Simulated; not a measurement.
# What LDA and CCSD(T) cost for BSnNH6

BSnNH6 (SMILES [BH2][SnH2][NH2]) has 9 atoms, and is taken here as neutral and with spin multiplicity 1. A run at the CCSD(T)/def2-TZVPP level (196 basis functions) took 1.7 min, on 2 threads of an Arm Neoverse V1.

Neighbour distances include: Sn–N 2.04 Å, B–Sn 2.24 Å, Sn–H 1.71 to 1.73 Å, N–H 1.01 Å. Single points, run with an electronic-structure code. Settings: core potential. Hardware for each run: 2 threads of an Arm Neoverse V1.

| Method | Basis | Energy (hartree) | Correlation energy (hartree) | HOMO–LUMO gap (eV) | Dipole (D) | Wall time | Notes |
| --- | --- | --- | --- | --- | --- | --- | --- |
| LDA | def2-TZVPP (196 functions) | −296.35383 | – | 1.94 | – | 1.4 s |  |
| revPBE-D4 | def2-TZVPP (196 functions) | −297.52046 | – | 2.14 | – | 2.4 s |  |
| B97M-V | def2-TZVPP (196 functions) | −297.49128 | – | 2.72 | – | 11 s |  |
| r²SCAN-D4 | def2-TZVPP (196 functions) | −297.51416 | – | 2.71 | 0.94 | 5.5 s | also forces |
| BHLYP-D4 | def2-TZVPP (196 functions) | −297.37669 | – | 6.81 | – | 3.2 s |  |
| HSE06-D4 | def2-TZVPP (196 functions) | −297.38153 | – | 3.67 | – | 3.4 s |  |
| PBE0-D4 | def2-TZVPP (196 functions) | −297.38911 | – | 4.46 | – | 2.7 s |  |
| PBE-QIDH | def2-TZVPP (196 functions) | −297.17883 | – | – | – | 6.5 s | 6 frozen orbitals |
| MP2 | def2-QZVPP (376 functions) | −296.85697 | −0.88973 | – | – | 19 s | 6 frozen orbitals |
| RPA@PBE | def2-TZVPP (196 functions) | −296.97429 | −1.05507 | – | – | 7.5 s | 6 frozen orbitals |
| CCSD(T) | def2-TZVPP (196 functions) | −296.66762 | −0.70658 | – | – | 1.7 min | 6 frozen orbitals |

At the same numerical settings on the same kind of machine, PBE-QIDH/def2-TZVPP took about 4.7 times as long as LDA/def2-TZVPP, RPA@PBE/def2-TZVPP about 5.4 times and CCSD(T)/def2-TZVPP about 73 times. No ratio to LDA/def2-TZVPP is drawn for r²SCAN-D4/def2-TZVPP or MP2/def2-QZVPP, since the runs differ in settings.

The CCSD(T)/def2-TZVPP run was launched with `dft run in.yaml --threads 2 --pin off --events-out ev --progress --plain --max-ram 4352MiB`.

Times are wall-clock times, each measured once on a shared host, where other jobs can slow it. The times of the program are those of a development build of December 2026. Unless noted, its times include a search for a lower state from other starts. The results hold for the settings shown, and need not be converged.
